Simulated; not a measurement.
# The cost of calculations on C3H8B2O

C3H8B2O (SMILES BC1CC(B)O1) has 14 atoms, and is taken here as neutral and with spin multiplicity 1. A run at the CCSD(T)/def2-SVP level (124 basis functions) needed 9.6 s, on 2 threads of an Intel Xeon 6975P-C (Granite Rapids). Every run below took under ten seconds.

Neighbour distances include: C–O 1.44 Å, C–C 1.56 Å, B–C 1.55 Å, C–H 1.10 to 1.11 Å. Single points, computed with an electronic-structure code. Hardware for each run: 2 threads of an Intel Xeon 6975P-C (Granite Rapids).
- MP2 (def2-TZVPP, 298 functions; 6 frozen orbitals): 7.8 s; energy −243.41784 hartree, correlation energy −0.92924 hartree
- CCSD(T) (def2-SVP, 124 functions; 6 frozen orbitals): 9.6 s; energy −243.05664 hartree, correlation energy −0.84283 hartree

No ratio is drawn from the two times, since the runs differ in settings.

Another geometry was used too. Neighbour distances include: C–O 1.44 Å, C–C 1.54 Å, B–C 1.57 Å, C–H 1.09 to 1.11 Å. Single point, computed with an electronic-structure code. Settings: def2-SVP (124 functions); no search from other starts. r²SCAN-D4 took 1.4 s on 2 threads of an Intel Xeon 6975P-C (Granite Rapids). Result: energy −243.61060 hartree, HOMO–LUMO gap 3.02 eV.

The CCSD(T)/def2-SVP run was launched with `dft run input.yaml --threads 2 --pin off --max-ram 5220MiB --events-out events.jsonl --progress --plain --runs-dir runs`.

Times are wall-clock times, each measured once on a shared host, where other jobs can slow it. The program was a development build of December 2026, and later builds may differ in speed. Unless noted, its times include a search for a lower state from other starts. Results belong to these settings; their convergence is not shown here.
